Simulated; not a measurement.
# What r²SCAN and CCSD(T) cost for C3H9BOSi

C3H9BOSi (SMILES BC[SiH](C)C=O) has 15 atoms, and is taken here as neutral and with spin multiplicity 1. A run at the CCSD(T)/def2-SVP level (133 basis functions) finished in 59 s, on 2 threads of an AMD EPYC (Zen 3). Every run below took under a minute.

Neighbour distances include: Si–C 1.87 to 1.94 Å, C–O 1.21 Å, B–C 1.54 Å, Si–H 1.49 Å. Single points, run with an electronic-structure code. Each one ran with 2 threads of an AMD EPYC (Zen 3).

| Method | Basis | Energy (hartree) | Correlation energy (hartree) | Wall time | Notes |
| --- | --- | --- | --- | --- | --- |
| MP2 | def2-TZVPP (323 functions) | −508.36443 | −0.96149 | 29 s | 10 frozen orbitals |
| CCSD(T) | def2-SVP (133 functions) | −507.92157 | −0.87359 | 59 s | 10 frozen orbitals |

No cost ratio is given, since the runs differ in settings.

Another geometry was used too. Neighbour distances include: Si–C 1.89 to 1.93 Å, C–O 1.20 Å, B–C 1.55 Å, Si–H 1.47 Å. Single point, computed with an electronic-structure code. Settings: def2-SVP (133 functions); no search from other starts. r²SCAN-D4 took 6.3 s on 2 threads of an AMD EPYC (Zen 3). Result: energy −508.85888 hartree, HOMO–LUMO gap 3.23 eV.

The CCSD(T)/def2-SVP run was launched with `dft run input.yaml --threads 2 --pin off --max-ram 5220MiB --events-out events.jsonl --progress --plain --runs-dir runs`.

Times are wall-clock times, each measured once on a shared host, where other jobs can slow it. The program was a development build of December 2026, and later builds may differ in speed. Unless noted, its times include a search for a lower state from other starts. Results belong to these settings; their convergence is not shown here.
